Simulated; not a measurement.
# Timings for C3H6OSe: r²SCAN and PBE0

C3H6OSe (SMILES CC(=O)C[SeH]) has 11 atoms, and is taken here as neutral and with spin multiplicity 3, which need not be its ground state. A run at the PBE0/def2-SVPD level (172 basis functions) took 12 s, on 2 threads of an Intel Xeon at 2.7 GHz.

Neighbour distances include: C–Se 1.98 Å, C–O 1.22 Å, C–C 1.52 Å, Se–H 1.49 Å. Single point, computed with an electronic-structure code. Settings: def2-SVPD (172 functions); unrestricted. PBE0 took 12 s on 2 threads of an Intel Xeon at 2.7 GHz. Result: energy −2593.64773 hartree.

Another geometry was used too. Neighbour distances include: C–Se 1.98 Å, C–O 1.20 Å, C–C 1.50 to 1.51 Å, Se–H 1.44 Å. Single point, computed with an electronic-structure code. Settings: def2-SVP (118 functions); unrestricted; no search from other starts. r²SCAN-D4 took 4.2 s on 2 threads of an Intel Xeon at 2.7 GHz. Result: energy −2594.02278 hartree.

The PBE0/def2-SVPD run was launched with `dft run input.yaml --threads 2 --pin off --max-ram 4350MiB --events-out events.jsonl --progress --plain --runs-dir runs`.

Times are wall-clock times, each measured once on a shared host, where other jobs can slow it. The program was a development build of December 2026, and later builds may differ in speed. Unless noted, its times include a search for a lower state from other starts. Results belong to these settings; their convergence is not shown here.
